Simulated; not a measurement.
C4H8Br2MnN2 at 3 levels of theory: results, times and hardware

C4H8Br2MnN2 has 17 atoms, and is taken here with a charge of −1 and with spin multiplicity 5, which need not be its ground state. A run at the PBE0-D4/def2-TZVP level (375 basis functions) needed 62 s, on 4 threads of an Arm Neoverse V2. Every run below took under five minutes.

Neighbour distances include: Mn–Br 2.37 Å, Mn–N 2.13 Å, C–N 1.31 to 1.45 Å, C–C 1.45 Å. Single points, computed with an electronic-structure code. Settings: def2-TZVP (375 functions); unrestricted; no search from other starts. Hardware for each run: 4 threads of an Arm Neoverse V2.

Method     Energy (hartree)  Wall time  Notes
PBE-D4     −6565.06093       19 s       started from an earlier run
r²SCAN-D4  −6566.20441       46 s       started from an earlier run
PBE0-D4    −6565.28351       62 s

No ratio to PBE-D4 is drawn for r²SCAN-D4 or PBE0-D4, because of different settings or a start from an earlier run. The highest filled level lies above zero in at least one run, where the extra charge is then held only by the finite basis. ⟨S²⟩ of the unrestricted determinant reaches 6.89, against 6.00 for a pure spin state.

The PBE0-D4 run was launched with:
    dft run in.yaml --threads 4 --pin off --events-out ev --progress --plain --max-ram 9574MiB

Times are wall-clock times, each measured once on a shared host, where other jobs can slow it. The times of the program are those of a development build of December 2026. The results hold for the settings shown, and need not be converged.
